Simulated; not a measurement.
# Timings for CH6BO: r²SCAN, CCSD(T) and more

CH6BO (SMILES C[BH2-]O) has 9 atoms, and is taken here with a charge of −1 and with spin multiplicity 1. A run at the CCSD(T)/def2-SVPD level (111 basis functions) took 6.3 s, on 2 threads of an Arm Neoverse V1. Every run below took under ten seconds.

Neighbour distances include: B–O 1.50 Å, B–C 1.64 Å, O–H 0.96 Å, C–H 1.11 Å. Single points, computed with an electronic-structure code. Each one ran with 2 threads of an Arm Neoverse V1.

| Method | Basis | Energy (hartree) | Correlation energy (hartree) | HOMO–LUMO gap (eV) | Wall time | Notes |
| --- | --- | --- | --- | --- | --- | --- |
| PBE0 | def2-TZVPD (168 functions) | −141.72628 | – | 5.04 | 2.3 s | also forces |
| MP2 | def2-TZVPPD (216 functions) | −141.56323 | −0.57847 | – | 2.6 s | 3 frozen orbitals |
| CCSD(T) | def2-SVPD (111 functions) | −141.36638 | −0.53769 | – | 6.3 s | 3 frozen orbitals |

No ratio to PBE0/def2-TZVPD is drawn for MP2/def2-TZVPPD or CCSD(T)/def2-SVPD, since the runs differ in settings.

Another geometry was used too. Neighbour distances include: B–O 1.51 Å, B–C 1.66 Å, O–H 0.96 Å, C–H 1.09 to 1.10 Å. Single point, computed with an electronic-structure code. Settings: def2-SVPD (111 functions); no search from other starts. r²SCAN-D4 took 1.4 s on 2 threads of an Arm Neoverse V1. Result: energy −141.65817 hartree.

The CCSD(T)/def2-SVPD run was launched with `dft run input.yaml --threads 2 --pin off --max-ram 4350MiB --events-out events.jsonl --progress --plain --runs-dir runs`.

Times are wall-clock times, each measured once on a shared host, where other jobs can slow it. The program was a development build of December 2026, and later builds may differ in speed. Unless noted, its times include a search for a lower state from other starts. The results hold for the settings shown, and need not be converged.
